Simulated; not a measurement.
# What PBE and RPA@PBE cost for Mo3

Mo3 has 3 atoms, and is taken here with a charge of +1 and with spin multiplicity 2. A run at the RPA@PBE/def2-TZVP level (120 basis functions) took 4.9 s, on 4 threads of an Arm Neoverse V1, building on an earlier run. Every run below took under a minute.

Neighbour distances: Mo–Mo 2.21 to 2.30 Å. Single points, run with an electronic-structure code. Settings: def2-TZVP (120 functions); unrestricted; no search from other starts; core potential; started from an earlier run. Each run used 4 threads of an Arm Neoverse V1.

| Method | Energy (hartree) | Correlation energy (hartree) | Wall time | Notes |
| --- | --- | --- | --- | --- |
| BLYP-D4 | −204.26474 | – | 7.5 s |  |
| PBE-D4 | −204.40268 | – | 6.5 s |  |
| r²SCAN-D4 | −204.37896 | – | 8.5 s |  |
| BHLYP-D4 | −203.85906 | – | 11 s |  |
| HSE06-D4 | −204.22130 | – | 8.0 s |  |
| ωB97X-V | −204.04478 | – | 37 s |  |
| B2PLYP | −203.93911 | – | 9.0 s | no frozen orbitals |
| RPA@PBE | −203.85588 | −1.87357 | 4.9 s | no frozen orbitals |

No ratio to PBE-D4 is drawn for the higher levels, because of a start from an earlier run. ⟨S²⟩ of the unrestricted determinant reaches 3.04, against 0.75 for a pure spin state.

The RPA@PBE run was launched with `dft run in.yaml --threads 4 --pin off --events-out ev --progress --plain --max-ram 3916MiB`.

Times are wall-clock times, each measured once on a shared host, where other jobs can slow it. The program was a development build of December 2026, and later builds may differ in speed. The results hold for the settings shown, and need not be converged.
